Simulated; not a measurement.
# C3H2N2OS: results and run times by method

C3H2N2OS (SMILES O=Cc1nncs1) has 9 atoms, and is taken here as neutral and with spin multiplicity 1. A run at the r²SCAN-D4/def2-SVP level (112 basis functions) finished in 2.1 s, on 2 threads of an Intel Xeon. Every run below took under ten seconds.

Neighbour distances include: C–S 1.73 to 1.76 Å, C–O 1.20 Å, N–N 1.31 Å, C–N 1.29 to 1.30 Å. Single points, run with an electronic-structure code. Each run used 2 threads of an Intel Xeon.
- r²SCAN-D4 (def2-SVP, 112 functions; no search from other starts): 2.1 s; energy −697.85870 hartree
- HF (STO-3G, 41 functions): 0.39 s; energy −687.80290 hartree

No cost ratio is given, since the runs differ in settings.

The r²SCAN-D4/def2-SVP run was launched with `dft run input.yaml --threads 2 --pin off --max-ram 4350MiB --events-out events.jsonl --progress --plain --runs-dir runs`.

Each time is the wall time of a single run on a shared host, where other jobs can slow it. The program was a development build of December 2026, and later builds may differ in speed. Unless noted, its times include a search for a lower state from other starts. Results belong to these settings; their convergence is not shown here.
